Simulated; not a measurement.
# C4H2BrFSe at 3 levels of theory: results, times and hardware

C4H2BrFSe (SMILES Fc1cc[se]c1Br) has 9 atoms, and is taken here as neutral and with spin multiplicity 1. A run at the CCSD(T)/def2-SVP level (144 basis functions) took 2.0 min, on 2 threads of an Intel Xeon at 2.5 GHz (Skylake/Cascade Lake).

Neighbour distances include: C–Br 1.85 Å, C–Se 1.86 Å, C–F 1.32 Å, C–C 1.36 to 1.43 Å. Single points, run with an electronic-structure code. Each one ran with 2 threads of an Intel Xeon at 2.5 GHz (Skylake/Cascade Lake).

| Method | Basis | Energy (hartree) | Correlation energy (hartree) | Wall time | Notes |
| --- | --- | --- | --- | --- | --- |
| MP2 | def2-TZVPP (279 functions) | −5225.80683 | −1.42263 | 41 s | 23 frozen orbitals |
| CCSD(T) | def2-SVP (144 functions) | −5224.69507 | −1.22292 | 2.0 min | 23 frozen orbitals |

No cost ratio is given, since the runs differ in settings.

Another geometry was used too. Neighbour distances include: C–Br 1.88 Å, C–Se 1.86 to 1.87 Å, C–F 1.34 Å, C–C 1.36 to 1.42 Å. Single point, computed with an electronic-structure code. Settings: def2-SVP (144 functions); no search from other starts. r²SCAN-D4 took 6.3 s on 2 threads of an Intel Xeon at 2.5 GHz (Skylake/Cascade Lake). Result: energy −5228.21143 hartree, HOMO–LUMO gap 4.20 eV.

The CCSD(T)/def2-SVP run was launched with `dft run input.yaml --threads 2 --pin off --max-ram 5220MiB --events-out events.jsonl --progress --plain --runs-dir runs`.

Times are wall-clock times, each measured once on a shared host, where other jobs can slow it. The times of the program are those of a development build of December 2026. Unless noted, its times include a search for a lower state from other starts. Results belong to these settings; their convergence is not shown here.
